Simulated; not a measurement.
# C6H7NS: results and run times by method

C6H7NS (SMILES C=CC(C#N)C(=C)S) has 15 atoms, and is taken here as neutral and with spin multiplicity 1. A run at the CCSD(T)/def2-SVP level (151 basis functions) finished in 98 s, on 2 threads of an Intel Xeon at 2.5 GHz (Skylake/Cascade Lake).

Neighbour distances include: C–S 1.77 Å, C–N 1.16 Å, C–C 1.34 to 1.53 Å, S–H 1.35 Å. Single points, computed with an electronic-structure code. Each run used 2 threads of an Intel Xeon at 2.5 GHz (Skylake/Cascade Lake).

| Method | Basis | Energy (hartree) | Correlation energy (hartree) | Wall time | Notes |
| --- | --- | --- | --- | --- | --- |
| MP2 | def2-TZVPP (357 functions) | −684.64466 | −1.32589 | 67 s | 12 frozen orbitals |
| CCSD(T) | def2-SVP (151 functions) | −684.05097 | −1.19135 | 98 s | 12 frozen orbitals |

No ratio is drawn from the two times, since the runs differ in settings.

Another geometry was used too. Neighbour distances include: C–S 1.78 Å, C–N 1.14 Å, C–C 1.32 to 1.51 Å, S–H 1.33 Å. Single point, run with an electronic-structure code. Settings: def2-SVP (151 functions); no search from other starts. r²SCAN-D4 took 9.3 s on 2 threads of an Intel Xeon at 2.5 GHz (Skylake/Cascade Lake). Result: energy −685.18397 hartree, HOMO–LUMO gap 4.30 eV.

The CCSD(T)/def2-SVP run was launched with `dft run input.yaml --threads 2 --pin off --max-ram 5220MiB --events-out events.jsonl --progress --plain --runs-dir runs`.

Times are wall-clock times, each measured once on a shared host, where other jobs can slow it. The program was a development build of December 2026, and later builds may differ in speed. Unless noted, its times include a search for a lower state from other starts. The results hold for the settings shown, and need not be converged.
